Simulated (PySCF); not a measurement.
# How long does PBE0 take for C6H12Ge?

C6H12Ge (SMILES C1C[CH]1[GeH2][CH]1CC1) has 19 atoms, and is taken here as neutral and with spin multiplicity 1. An NMR calculation at the PBE0/pcSseg-1 level (203 basis functions) needed 82 s in PySCF, on 1 thread of an Arm Neoverse N1.

Neighbour distances: Ge–C 1.94 Å, C–C 1.50 to 1.51 Å, Ge–H 1.55 Å, C–H 1.09 to 1.10 Å. NMR calculations, run with PySCF 2.14.0 (with in-house routines). Settings: pcSseg-1 (203 functions); density fitting. Hardware for each run: 1 thread of an Arm Neoverse N1.
- PBE0 (also field gradients and fields on a grid): 82 s; mean C shielding 183.3 ppm, mean H shielding 30.39 ppm, HOMO–LUMO gap 9.00 eV
- WP04: 53 s; mean C shielding 168.7 ppm, mean H shielding 30.75 ppm, HOMO–LUMO gap 8.55 eV

No ratio is drawn from the two times, since the runs differ in settings.

Each time is the wall time of a single run on a shared host, where other jobs can slow it. The results hold for the settings shown, and need not be converged.
